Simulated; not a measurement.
Timings for C3H5ClSi: PBE, CCSD(T) and more

C3H5ClSi (SMILES C=C1[SiH2]C1Cl) has 10 atoms, and is taken here as neutral and with spin multiplicity 1. A run at the CCSD(T)/def2-TZVPP level (247 basis functions) took 1.8 min, on 4 threads of an Arm Neoverse V2.

Neighbour distances include: C–Cl 1.77 Å, Si–C 1.82 to 1.88 Å, C–C 1.32 to 1.49 Å, Si–H 1.48 Å. Single points, computed with an electronic-structure code. Each run used 4 threads of an Arm Neoverse V2.

Method     Basis                       Energy (hartree)  Correlation energy (hartree)  HOMO–LUMO gap (eV)  Dipole (D)  Wall time  Notes
PBE-D4     def2-TZVPP (247 functions)  −866.51857        –                             3.77                1.75        2.5 s      also forces
r²SCAN-D4  def2-TZVPP (247 functions)  −866.87640        –                             4.16                1.89        4.8 s      also forces
PBE0-D4    def2-TZVPP (247 functions)  −866.59316        –                             5.89                –           2.8 s
ωB97M-V    def2-TZVPP (247 functions)  −866.90278        –                             10.10               1.94        11 s       also forces
ωB97X-V    def2-TZVPP (247 functions)  −866.85326        –                             10.37               –           7.5 s
B2PLYP     def2-TZVPP (247 functions)  −866.64217        –                             –                   –           5.5 s      13 frozen orbitals
MP2        def2-QZVPP (461 functions)  −865.80080        −0.85150                      –                   –           22 s       13 frozen orbitals
CCSD(T)    def2-TZVPP (247 functions)  −865.80382        −0.88130                      –                   –           1.8 min    13 frozen orbitals

At the same numerical settings on the same kind of machine, r²SCAN-D4/def2-TZVPP took about 1.9 times as long as PBE-D4/def2-TZVPP, and ωB97M-V/def2-TZVPP about 4.5 times. No ratio to PBE-D4/def2-TZVPP is drawn for the other higher levels, since the runs differ in settings.

The CCSD(T)/def2-TZVPP run was launched with:
    dft run in.yaml --threads 4 --pin off --events-out ev --progress --plain --max-ram 10444MiB

Times are wall-clock times, each measured once on a host shared with other jobs, which makes it rough. The program was a development build of December 2026, and later builds may differ in speed. Unless noted, its times include a search for a lower state from other starts. Results belong to these settings; their convergence is not shown here.
